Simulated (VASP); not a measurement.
# B10P10 at 2 levels of theory: results, times and hardware

The system is a slab of composition B10P10. A run at the HSE06 level (20 atoms, 4×3×1 k mesh) took 22 min in VASP, on one NVIDIA H100 GPU and 4 MPI ranks on an AMD EPYC 7R13 (Zen 3).

Cell: 20 atoms, edges of 3.196, 4.520 and 27.383 Å, angles of 90°. Single points with forces and stress, run with VASP 6.6.1. Settings: plane waves to 420 eV with PAW (B, P); no spin polarisation.

| Method | k mesh | Gap (eV) | Largest force (eV/Å) | Wall time | Hardware | Notes |
| --- | --- | --- | --- | --- | --- | --- |
| PBEsol | 6×4×1 | 0.28 | 0.023 | 3.8 min | 1 MPI rank, Intel Xeon Platinum 8559C (Emerald Rapids) |  |
| HSE06 | 4×3×1 | 1.14 | 0.107 | 22 min | 1 × NVIDIA H100 + 4 MPI ranks, AMD EPYC 7R13 (Zen 3) | PRECFOCK = Fast |

No ratio is drawn from the two times, since the runs differ in hardware and settings. The time of HSE06 includes a first step with PBE, which took 2.1 min. A busy host probably lengthened the run of HSE06.

Each step of the HSE06 run was launched with `mpirun -np 4 vasp_std > vasp.out`.

Each time is the wall time of a single run on a host shared with other jobs, which makes it rough. Other jobs may have used the GPU too. Gaps lie between the cell's highest filled and lowest empty level on the k mesh. Results belong to these settings; their convergence is not shown here.
